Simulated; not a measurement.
# Timings for Hg4O5: PBE, RPA@PBE and more

Hg4O5 has 9 atoms, and is taken here as neutral and with spin multiplicity 1. A run at the RPA@PBE/def2-TZVP level (327 basis functions) finished in 74 s, on 4 threads of an Arm Neoverse V2, building on an earlier run. Every run below took under five minutes.

Neighbour distances: Hg–Hg 2.91 to 3.02 Å, Hg–O 2.01 to 2.17 Å, O–O 1.27 to 1.31 Å. No bond of normal length joins Hg3O3, Hg and O2, which come within 1.87 Å. Single points, computed with an electronic-structure code. Settings: def2-TZVP (327 functions); no search from other starts; core potential; started from an earlier run. Each run used 4 threads of an Arm Neoverse V2.

| Method | Energy (hartree) | Correlation energy (hartree) | HOMO–LUMO gap (eV) | Dipole (D) | Wall time | Notes |
| --- | --- | --- | --- | --- | --- | --- |
| PBE-D4 | −989.81121 | – | 0.50 | 3.04 | 10 s | also forces |
| B97M-V | −989.83100 | – | 0.66 | – | 33 s |  |
| r²SCAN-D4 | −990.08839 | – | 0.62 | – | 20 s |  |
| PBE0-D4 | −989.54576 | – | 1.95 | – | 27 s |  |
| r²SCANh-D4 | −989.93763 | – | 1.18 | – | 27 s |  |
| ωB97X-V | −989.64059 | – | 5.47 | – | 45 s |  |
| MP2 | −987.19484 | −3.09738 | – | – | 68 s | 5 frozen orbitals |
| RPA@PBE | −988.09714 | −4.23169 | – | – | 74 s | 5 frozen orbitals |

No ratio to PBE-D4 is drawn for the higher levels, since the runs differ in settings.

The RPA@PBE run was launched with `dft run in.yaml --threads 4 --pin off --events-out ev --progress --plain --max-ram 4787MiB`.

Each time is the wall time of a single run on a shared host, where other jobs can slow it. The program was a development build of December 2026, and later builds may differ in speed. Results belong to these settings; their convergence is not shown here.
